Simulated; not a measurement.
# Timings for C2H7AlBFSi: LDA, CCSD(T) and more

C2H7AlBFSi has 13 atoms, and is taken here as neutral and with spin multiplicity 1. A run at the CCSD(T)/def2-TZVPP level (306 basis functions) needed 14 min, on 4 threads of an Arm Neoverse V2.

Neighbour distances include: Si–F 1.59 Å, Si–C 1.76 Å, B–Si 2.08 Å, Al–B 2.08 Å. Single points, run with an electronic-structure code. Each one ran with 4 threads of an Arm Neoverse V2.

| Method | Basis | Energy (hartree) | Correlation energy (hartree) | HOMO–LUMO gap (eV) | Dipole (D) | Wall time | Notes |
| --- | --- | --- | --- | --- | --- | --- | --- |
| LDA | def2-TZVPP (306 functions) | −733.25007 | – | 3.76 | – | 1.7 s |  |
| revPBE-D4 | def2-TZVPP (306 functions) | −736.98557 | – | 3.95 | – | 2.8 s |  |
| B97M-V | def2-TZVPP (306 functions) | −736.99283 | – | 4.28 | – | 14 s |  |
| r²SCAN-D4 | def2-TZVPP (306 functions) | −736.97728 | – | 4.39 | 1.57 | 7.0 s | also forces |
| CAM-B3LYP-D4 | def2-TZVPP (306 functions) | −737.06080 | – | 7.89 | – | 5.5 s |  |
| HSE06-D4 | def2-TZVPP (306 functions) | −736.65417 | – | 4.97 | – | 4.9 s |  |
| PBE0-D4 | def2-TZVPP (306 functions) | −736.67855 | – | 5.73 | – | 4.2 s |  |
| PBE-QIDH | def2-TZVPP (306 functions) | −736.46819 | – | – | – | 8.5 s | 14 frozen orbitals |
| MP2 | def2-QZVPP (578 functions) | −735.85995 | −0.96948 | – | – | 31 s | 14 frozen orbitals |
| RPA@PBE | def2-TZVPP (306 functions) | −736.30475 | −1.51046 | – | – | 7.5 s | 14 frozen orbitals |
| CCSD(T) | def2-TZVPP (306 functions) | −735.85246 | −0.98759 | – | – | 14 min | 14 frozen orbitals |

At the same numerical settings on the same kind of machine, PBE-QIDH/def2-TZVPP took about 5.0 times as long as LDA/def2-TZVPP, RPA@PBE/def2-TZVPP about 4.4 times and CCSD(T)/def2-TZVPP about 490 times. No ratio to LDA/def2-TZVPP is drawn for r²SCAN-D4/def2-TZVPP or MP2/def2-QZVPP, since the runs differ in settings.

The CCSD(T)/def2-TZVPP run was launched with `dft run in.yaml --threads 4 --pin off --events-out ev --progress --plain --max-ram 10444MiB`.

Times are wall-clock times, each measured once on a host shared with other jobs, which makes it rough. The program was a development build of December 2026, and later builds may differ in speed. Unless noted, its times include a search for a lower state from other starts. The results hold for the settings shown, and need not be converged.
